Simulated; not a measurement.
# Timings for C2H3FZn: HF and r²SCAN

C2H3FZn has 7 atoms, and is taken here as neutral and with spin multiplicity 1. A run at the r²SCAN-D4/def2-SVP level (88 basis functions) finished in 5.1 s, on 2 threads of an AMD EPYC (Zen 3). Every run below took under ten seconds.

Neighbour distances: Zn–C 2.44 Å, C–F 1.35 Å, C–C 1.34 Å, C–H 1.08 Å. Single points, computed with an electronic-structure code. Each run used 2 threads of an AMD EPYC (Zen 3).
- r²SCAN-D4 (def2-SVP, 88 functions; no search from other starts): 5.1 s; energy −1956.69460 hartree
- HF (STO-3G, 36 functions): 8.7 s; energy −1931.70270 hartree

No ratio is drawn from the two times, since the runs differ in settings.

The r²SCAN-D4/def2-SVP run was launched with `dft run input.yaml --threads 2 --pin off --max-ram 4350MiB --events-out events.jsonl --progress --plain --runs-dir runs`.

Each time is the wall time of a single run on a shared host, where other jobs can slow it. The times of the program are those of a development build of December 2026. Unless noted, its times include a search for a lower state from other starts. Results belong to these settings; their convergence is not shown here.
